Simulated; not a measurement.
# C2H11BSi: results and run times by method

C2H11BSi has 15 atoms, and is taken here as neutral and with spin multiplicity 1. A run at the CCSD(T)/def2-TZVPP level (289 basis functions) needed 83 s, on 8 threads of a virtual AMD Turin.

Neighbour distances include: B–Si 2.09 Å, B–C 1.61 Å, Si–H 1.49 Å, C–H 1.09 Å. The geometry comes from a search for a transition state. Single points, computed with an electronic-structure code. Each one ran with 8 threads of a virtual AMD Turin.

| Method | Basis | Energy (hartree) | Correlation energy (hartree) | HOMO–LUMO gap (eV) | Wall time | Notes |
| --- | --- | --- | --- | --- | --- | --- |
| LDA | def2-TZVPP (289 functions) | −394.90402 | – | – | 1.5 s |  |
| PBE-D4 | def2-TZVPP (289 functions) | −396.85793 | – | – | 2.0 s |  |
| B97M-V | def2-TZVPP (289 functions) | −397.11314 | – | – | 4.6 s |  |
| r²SCAN-D4 | def2-TZVPP (289 functions) | −397.07443 | – | – | 2.8 s |  |
| HF | STO-3G (35 functions) | −391.07848 | – | – | 0.30 s |  |
| B3LYP-D4 | def2-TZVPP (289 functions) | −397.22441 | – | – | 2.2 s |  |
| PBE0-D4 | def2-TZVPP (289 functions) | −396.91418 | – | 7.61 | 2.7 s |  |
| ωB97M-V | def2-TZVPP (289 functions) | −397.05566 | – | – | 5.0 s |  |
| B2PLYP | def2-TZVPP (289 functions) | −396.92697 | – | – | 4.6 s | 8 frozen orbitals |
| MP2 | def2-QZVPP (571 functions) | −396.42987 | −0.69159 | – | 19 s | 8 frozen orbitals |
| RPA@PBE | def2-TZVPP (289 functions) | −396.85444 | −1.17504 | – | 4.9 s | 8 frozen orbitals |
| CCSD(T) | def2-TZVPP (289 functions) | −396.46476 | −0.74106 | – | 83 s | 8 frozen orbitals |

With matching settings and hardware, B2PLYP/def2-TZVPP took about 2.3 times as long as PBE-D4/def2-TZVPP, RPA@PBE/def2-TZVPP about 2.5 times and CCSD(T)/def2-TZVPP about 41 times. No ratio to PBE-D4/def2-TZVPP is drawn for MP2/def2-QZVPP, since the runs differ in settings.

The CCSD(T)/def2-TZVPP run was launched with `dft run in.yaml --threads 8 --pin off --events-out ev --progress --plain --max-ram 19148MiB`.

Times are wall-clock times, each measured once on a host shared with other jobs, which makes it rough. The times of the program are those of a development build of December 2026. Unless noted, its times include a search for a lower state from other starts. The results hold for the settings shown, and need not be converged.
